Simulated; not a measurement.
# C3H7NSi at 2 levels of theory: results, times and hardware

C3H7NSi (SMILES NC#CC[SiH3]) has 12 atoms, and is taken here as neutral and with spin multiplicity 3, which need not be its ground state. A run at the ωB97X-V/ANO-RCC-VTZP level (252 basis functions) needed 35 s, on 4 threads of an AMD EPYC 7B13 (Zen 3). Every run below took under a minute.

Neighbour distances include: Si–C 1.89 Å, C–N 1.35 Å, C–C 1.20 to 1.45 Å, Si–H 1.48 to 1.49 Å. Single points, computed with an electronic-structure code. Settings: unrestricted. Each one ran with 4 threads of an AMD EPYC 7B13 (Zen 3).
- BHLYP (6-31G*, 88 functions): 3.8 s; energy −462.36057 hartree
- ωB97X-V (ANO-RCC-VTZP, 252 functions): 35 s; energy −463.18202 hartree

No ratio is drawn from the two times, since the runs differ in settings.

The ωB97X-V/ANO-RCC-VTZP run was launched with `dft run in.yaml --threads 4 --pin off --events-out ev --progress --plain --max-ram 10444MiB`.

Times are wall-clock times, each measured once on a host shared with other jobs, which makes it rough. The program was a development build of December 2026, and later builds may differ in speed. Unless noted, its times include a search for a lower state from other starts. Results belong to these settings; their convergence is not shown here.
